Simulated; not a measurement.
# What PBE and CCSD(T) cost for HTeO2

HTeO2 has 4 atoms, and is taken here with a charge of −1 and with spin multiplicity 1. A run at the CCSD(T)/def2-TZVPPD level (156 basis functions) needed 65 s, on 2 threads of an Arm Neoverse V1. Every run below took under five minutes.

Neighbour distances: Te–O 2.04 Å, O–O 1.45 Å, O–H 0.97 Å. Single points, run with an electronic-structure code. Settings: def2-TZVPPD (156 functions); core potential. Each one ran with 2 threads of an Arm Neoverse V1.

| Method | Energy (hartree) | Correlation energy (hartree) | HOMO–LUMO gap (eV) | Wall time | Notes |
| --- | --- | --- | --- | --- | --- |
| PBE-D4 | −418.95227 | – | – | 1.8 s |  |
| r²SCAN-D4 | −419.13138 | – | – | 3.8 s |  |
| B3LYP-D4 | −419.19719 | – | – | 2.6 s |  |
| PBE0-D4 | −418.95082 | – | 3.31 | 2.4 s |  |
| ωB97M-V | −419.03077 | – | – | 9.5 s |  |
| CCSD(T) | −418.26727 | −0.97045 | – | 65 s | 6 frozen orbitals |

With matching settings and hardware, r²SCAN-D4 took about 2.1 times as long as PBE-D4, ωB97M-V about 5.3 times and CCSD(T) about 36 times.

The CCSD(T) run was launched with `dft run in.yaml --threads 2 --pin off --events-out ev --progress --plain --max-ram 4352MiB`.

Times are wall-clock times, each measured once on a host shared with other jobs, which makes it rough. The times of the program are those of a development build of December 2026. Unless noted, its times include a search for a lower state from other starts. The results hold for the settings shown, and need not be converged.
